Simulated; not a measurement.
# Timings for MnCu4In: PBE and r²SCAN

The system is a crystal of composition MnCu4In. A run at the r²SCAN level (6 atoms, 12×12×8 k mesh) took 1.9 min, on 4 threads of an Intel Xeon Platinum 8375C (Ice Lake). Every run below took under five minutes.

Cell: 6 atoms, space group P6/mmm, edges of 4.223, 4.223 and 5.522 Å, angles of 90°, 90° and 120°, 14.21 Å³ per atom. Single points with forces, stress and populations, run with an electronic-structure code. Settings: spin-polarised. Each run used 4 threads of an Intel Xeon Platinum 8375C (Ice Lake).

| Method | Basis | k mesh | Gap (eV) | Pressure (GPa) | Largest force (eV/Å) | Net moment (μB) | Wall time | Notes |
| --- | --- | --- | --- | --- | --- | --- | --- | --- |
| PBE | PAW, 420 eV | 6×6×4 | none | −0.1 | 0.007 | 3.67 | 7.8 s |  |
| r²SCAN | PAW, 500 eV | 12×12×8 | none | −2.7 | 0.063 | 4.15 | 1.9 min | also bands on a path, DOS, Bader charges and fields on a grid |

No ratio is drawn from the two times, since the runs differ in settings.

The r²SCAN run was launched with `dft run input.yaml --threads 4 --pin off --max-ram 8192MiB --backend cpu --events-out ev --progress --plain --runs-dir out`.

Each time is the wall time of a single run on a shared host, where other jobs can slow it. The program was a development build of December 2026, and later builds may differ in speed. With spin, its times can include a search for a lower state. Some runs may not have reached the lowest state. The results hold for the settings shown, and need not be converged.
